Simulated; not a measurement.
How long does CCSDT(Q) take for GaAlPH?

GaAlPH has 4 atoms, and is taken here with a charge of +1 and with spin multiplicity 4, which need not be its ground state. A run at the CCSDT(Q)/cc-pVDZ level (68 basis functions) took 2.8 min, on 1 thread of an Arm Neoverse N1. Every run below took under five minutes.

Neighbour distances: Ga–Al 2.64 Å, Al–P 2.18 Å, Al–H 1.72 Å. Single points, run with an electronic-structure code. Each run used 1 thread of an Arm Neoverse N1.

Method    Basis                   Energy (hartree)  Correlation energy (hartree)  Wall time  Notes
PBE       cc-pVDZ (68 functions)  −2508.27267       –                             8.0 s      unrestricted
revPBE    cc-pVDZ (68 functions)  −2508.60835       –                             8.0 s      unrestricted
r²SCAN    cc-pVDZ (68 functions)  −2508.78557       –                             13 s       unrestricted
HF        cc-pVDZ (68 functions)  −2506.17350       –                             9.5 s      unrestricted
B3LYP     cc-pVDZ (68 functions)  −2508.94639       –                             8.5 s      unrestricted
PBE0      cc-pVDZ (68 functions)  −2508.36235       –                             8.5 s      unrestricted
ωB97M-V   cc-pVDZ (68 functions)  −2508.71306       –                             40 s       unrestricted
B2PLYP    cc-pVDZ (68 functions)  −2508.19032       –                             7.5 s      24 frozen orbitals; unrestricted
MP2       STO-3G (37 functions)   −2477.33596       −0.07146                      7.5 s      19 frozen orbitals; restricted open-shell
RPA@PBE   cc-pVDZ (68 functions)  −2506.47915       −0.34367                      12 s       24 frozen orbitals; unrestricted
CCSD(T)   cc-pVDZ (68 functions)  −2506.37911       −0.20561                      21 s       24 frozen orbitals; unrestricted
CCSDT(Q)  cc-pVDZ (68 functions)  −2506.38137       −0.20787                      2.8 min    24 frozen orbitals; unrestricted

No ratio to PBE/cc-pVDZ is drawn for the higher levels, because of different settings or searches for a lower state. CCSDT(Q)/cc-pVDZ lies 2.26 millihartree below CCSD(T)/cc-pVDZ.

The CCSDT(Q)/cc-pVDZ run was launched with:
    dft run in.yaml --threads 1 --pin off --events-out ev --progress --plain --max-ram 2393MiB

Times are wall-clock times, each measured once on a shared host, where other jobs can slow it. The times of the program are those of a development build of December 2026. Unless noted, its times include a search for a lower state from other starts. The results hold for the settings shown, and need not be converged.
